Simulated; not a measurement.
# What HF and r²SCAN cost for ZnSi2NH7

ZnSi2NH7 has 11 atoms, and is taken here as neutral and with spin multiplicity 1. A run at the r²SCAN-D4/def2-SVP level (116 basis functions) needed 2.5 s, on 2 threads of an Arm Neoverse V2.

Neighbour distances include: Zn–Si 2.50 Å, Si–N 1.59 Å, Zn–H 1.52 Å, Si–H 1.46 to 1.48 Å. No bond of normal length joins ZnSiNH3 and SiH4, which come within 2.47 Å. Single points, computed with an electronic-structure code. Each run used 2 threads of an Arm Neoverse V2.

| Method | Basis | Energy (hartree) | HOMO–LUMO gap (eV) | Wall time | Notes |
| --- | --- | --- | --- | --- | --- |
| r²SCAN-D4 | def2-SVP (116 functions) | −2416.65787 | 3.04 | 2.5 s | no search from other starts |
| HF | STO-3G (48 functions) | −2386.10773 | – | 1.9 s |  |

No ratio is drawn from the two times, since the runs differ in settings.

The r²SCAN-D4/def2-SVP run was launched with `dft run input.yaml --threads 2 --pin off --max-ram 4350MiB --events-out events.jsonl --progress --plain --runs-dir runs`.

Times are wall-clock times, each measured once on a host shared with other jobs, which makes it rough. The program was a development build of December 2026, and later builds may differ in speed. Unless noted, its times include a search for a lower state from other starts. Results belong to these settings; their convergence is not shown here.
